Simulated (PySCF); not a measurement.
What CAM-B3LYP and PBE0 cost for C7H12BN

C7H12BN (SMILES CC1CCCCB1C#N) has 21 atoms, and is taken here as neutral and with spin multiplicity 1. An NMR calculation at the PBE0/pcSseg-1 level (213 basis functions) finished in 35 s in PySCF, on 1 thread of an Intel Xeon 6975P-C (Granite Rapids). Every run below took under a minute.

Neighbour distances: C–N 1.16 Å, C–C 1.52 to 1.53 Å, B–C 1.55 to 1.57 Å, C–H 1.10 to 1.12 Å. NMR calculations, computed with PySCF 2.14.0 (with in-house routines). Settings: pcSseg-1 (213 functions); density fitting. Each one ran with 1 thread of an Intel Xeon 6975P-C (Granite Rapids).

Method     Mean C shielding (ppm)  Mean H shielding (ppm)  HOMO–LUMO gap (eV)  Wall time  Notes
CAM-B3LYP  138.9                   29.99                   8.71                39 s
PBE0       140.5                   29.89                   6.18                35 s       also field gradients

No ratio is drawn from the two times, since the runs differ in settings.

Each time is the wall time of a single run on a shared host, where other jobs can slow it. The results hold for the settings shown, and need not be converged.
